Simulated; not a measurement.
# How long does CCSD(T) take for KNO?

KNO (SMILES [N]1=[O+][K-]1) has 3 atoms, and is taken here as neutral and with spin multiplicity 3, which need not be its ground state. A run at the CCSD(T)/def2-TZVPP level (95 basis functions) needed 12 s, on 1 thread of an Arm Neoverse V2. Every run below took under a minute.

Neighbour distances: K–O 2.47 Å, K–N 2.52 Å, N–O 1.26 Å. Single points, computed with an electronic-structure code. Settings: unrestricted. Each run used 1 thread of an Arm Neoverse V2.

| Method | Basis | Energy (hartree) | Correlation energy (hartree) | Dipole (D) | Wall time | Notes |
| --- | --- | --- | --- | --- | --- | --- |
| PBE0 | def2-TZVPD (113 functions) | −729.58526 | – | 9.36 | 5.7 s | also forces |
| CCSD(T) | def2-TZVPP (95 functions) | −729.07609 | −0.59383 | – | 12 s | 7 frozen orbitals |

No cost ratio is given, since the runs differ in settings.

The CCSD(T)/def2-TZVPP run was launched with `dft run input.yaml --threads 1 --pin off --max-ram 2610MiB --events-out events.jsonl --progress --plain --runs-dir runs`.

Times are wall-clock times, each measured once on a host shared with other jobs, which makes it rough. The times of the program are those of a development build of December 2026. Unless noted, its times include a search for a lower state from other starts. Results belong to these settings; their convergence is not shown here.
